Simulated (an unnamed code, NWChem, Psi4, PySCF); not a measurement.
# How long does CCSD(T) take for C3H6F2?

C3H6F2 (SMILES FCCCF) has 11 atoms, and is taken here as neutral and with spin multiplicity 1. A run at the CCSD(T)/def2-TZVPP level (239 basis functions) took 2.7 min in the unnamed code, on 4 threads of an Arm Neoverse V1.

Neighbour distances: C–F 1.39 Å, C–C 1.51 Å, C–H 1.09 Å. Single points, run with the unnamed code. Each run used 4 threads of an Arm Neoverse V1.

| Method | Basis | Energy (hartree) | Correlation energy (hartree) | HOMO–LUMO gap (eV) | Dipole (D) | Wall time | Notes |
| --- | --- | --- | --- | --- | --- | --- | --- |
| LDA | def2-TZVPP (239 functions) | −315.35866 | – | 8.00 | – | 1.1 s |  |
| BLYP-D4 | def2-TZVPP (239 functions) | −317.67504 | – | 8.05 | – | 1.8 s |  |
| B97M-V | def2-TZVPP (239 functions) | −317.67169 | – | 8.86 | – | 8.5 s |  |
| r²SCAN-D4 | def2-TZVPP (239 functions) | −317.58748 | – | 9.19 | 1.98 | 4.1 s | also forces |
| HF | def2-SVP (100 functions) | −315.72105 | – | – | 2.31 | 0.50 s | no search from other starts; also forces |
| HSE06-D4 | def2-TZVPP (239 functions) | −317.39714 | – | 9.88 | – | 2.5 s |  |
| PBE0-D4 | def2-TZVPP (239 functions) | −317.41285 | – | 10.66 | – | 2.4 s |  |
| r²SCAN0-D4 | def2-TZVPP (239 functions) | −317.55158 | – | 11.44 | – | 4.0 s |  |
| PBE-QIDH | def2-TZVPP (239 functions) | −317.36842 | – | – | – | 4.8 s | 5 frozen orbitals |
| MP2 | def2-QZVPP (465 functions) | −317.21195 | −1.09535 | – | – | 22 s | 5 frozen orbitals |
| RPA@PBE | def2-TZVPP (239 functions) | −317.65535 | −1.60826 | – | – | 4.8 s | 5 frozen orbitals |
| CCSD(T) | def2-TZVPP (239 functions) | −317.18473 | −1.08230 | – | – | 2.7 min | 5 frozen orbitals |

On like hardware and at like settings, PBE-QIDH/def2-TZVPP took about 4.3 times as long as LDA/def2-TZVPP, RPA@PBE/def2-TZVPP about 4.4 times and CCSD(T)/def2-TZVPP about 150 times. No ratio to LDA/def2-TZVPP is drawn for r²SCAN-D4/def2-TZVPP or MP2/def2-QZVPP, since the runs differ in settings.

Another geometry was used too. Neighbour distances: C–F 1.38 to 1.39 Å, C–C 1.51 Å, C–H 1.09 to 1.10 Å. Single points, computed with Psi4 1.11. Settings: cc-pVDZ (100 functions).

| Method | Energy (hartree) | Correlation energy (hartree) | HOMO–LUMO gap (eV) | Dipole (D) | Hardware | Notes |
| --- | --- | --- | --- | --- | --- | --- |
| PBE | −317.25454 | – | 8.16 | 1.65 | 1 thread, Intel Xeon Platinum 8275CL (Skylake/Cascade Lake) | also forces |
| r²SCAN | −317.45717 | – | 9.21 | 1.79 | 1 thread, Intel Xeon Platinum 8488C (Sapphire Rapids) |  |
| HF | −315.98128 | – | 18.12 | 2.20 | 1 thread, Intel Xeon 6975P-C (Granite Rapids) |  |
| ωB97M-V | −317.49431 | – | 14.99 | 1.81 | 1 thread, Intel Xeon Platinum 8488C (Sapphire Rapids) |  |
| DSD-PBEP86 | −317.03038 | – | – | – | 1 thread, Intel Xeon Platinum 8488C (Sapphire Rapids) | 5 frozen orbitals; density fitting for correlation |
| MP2 | −316.77290 | −0.79162 | – | – | 1 thread, Intel Xeon 6975P-C (Granite Rapids) | 5 frozen orbitals |
| MP3 | −316.80751 | −0.82623 | – | – | 1 thread, Intel Xeon Platinum 8488C (Sapphire Rapids) | 5 frozen orbitals |
| CCSD | −316.81883 | −0.83755 | – | – | 1 thread, Intel Xeon 6975P-C (Granite Rapids) | 5 frozen orbitals |

MP2 gives 95 % of the correlation energy of CCSD.

The geometry is the same as just above. Single points, computed with PySCF 2.14.0. Settings: cc-pVDZ (100 functions). Each run used 1 thread of an Intel Xeon at 2.7 GHz.

| Method | Energy (hartree) | Correlation energy (hartree) | HOMO–LUMO gap (eV) | Dipole (D) | Notes |
| --- | --- | --- | --- | --- | --- |
| PBE | −317.25454 | – | 8.16 | 1.65 |  |
| r²SCAN | −317.45715 | – | 9.21 | 1.79 |  |
| B3LYP | −317.61349 | – | 10.25 | 1.79 |  |
| B2PLYP | −317.32768 | – | – | – | 5 frozen orbitals |
| CCSD(T) | −316.83782 | −0.85653 | – | – | 5 frozen orbitals |

The geometry is the same as just above. Single points, run with NWChem 7.3.0. Settings: cc-pVDZ (100 functions).

| Method | Energy (hartree) | Correlation energy (hartree) | HOMO–LUMO gap (eV) | Dipole (D) | Hardware | Notes |
| --- | --- | --- | --- | --- | --- | --- |
| SVWN5 | −315.22185 | – | 8.07 | 1.70 | 1 thread, AMD EPYC 9R45 (Zen 5) | also forces |
| M06-L | −317.57444 | – | – | – | 1 thread, AMD EPYC 9R45 (Zen 5) | also forces |
| HF | −315.98128 | – | 18.12 | 2.20 | 1 thread, Intel Xeon 6975P-C (Granite Rapids) | also forces |
| B3LYP | −317.61349 | – | 10.25 | 1.79 | 1 thread, AMD EPYC 9R45 (Zen 5) | also forces |
| B2PLYP | −317.32768 | – | – | – | 1 thread, AMD EPYC 9R14 (Zen 4) | 5 frozen orbitals |
| MP2 | −316.77290 | −0.79162 | – | – | 1 thread, Intel Xeon 6975P-C (Granite Rapids) | 5 frozen orbitals; also forces |
| CCSD(T) | −316.83782 | −0.85653 | – | – | 1 thread, AMD EPYC 9R45 (Zen 5) | 5 frozen orbitals |

MP2 gives 92 % of the correlation energy of CCSD(T).

The CCSD(T)/def2-TZVPP run was launched with `dft run in.yaml --threads 4 --pin off --events-out ev --progress --plain --max-ram 10444MiB`.

Each time is the wall time of a single run on a shared host, where other jobs can slow it. The unnamed code was a development build of December 2026, and later builds may differ in speed. Unless noted, its times include a search for a lower state from other starts. Results belong to these settings; their convergence is not shown here.
